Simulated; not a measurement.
# How long does r²SCAN take for CBr3F?

CBr3F has 5 atoms, and is taken here as neutral and with spin multiplicity 1. A run at the r²SCAN-D4/def2-SVP level (124 basis functions) finished in 5.7 s, on 2 threads of an Arm Neoverse N1.

Neighbour distances: Br–Br 2.67 Å, C–Br 1.77 Å, C–F 1.30 Å. Single points, computed with an electronic-structure code. Hardware for each run: 2 threads of an Arm Neoverse N1.
- r²SCAN-D4 (def2-SVP, 124 functions; no search from other starts): 5.7 s; energy −7859.09363 hartree
- HF (STO-3G, 64 functions): 2.3 s; energy −7769.09998 hartree

No cost ratio is given, since the runs differ in settings.

The r²SCAN-D4/def2-SVP run was launched with `dft run input.yaml --threads 2 --pin off --max-ram 4350MiB --events-out events.jsonl --progress --plain --runs-dir runs`.

Each time is the wall time of a single run on a host shared with other jobs, which makes it rough. The program was a development build of December 2026, and later builds may differ in speed. Unless noted, its times include a search for a lower state from other starts. The results hold for the settings shown, and need not be converged.
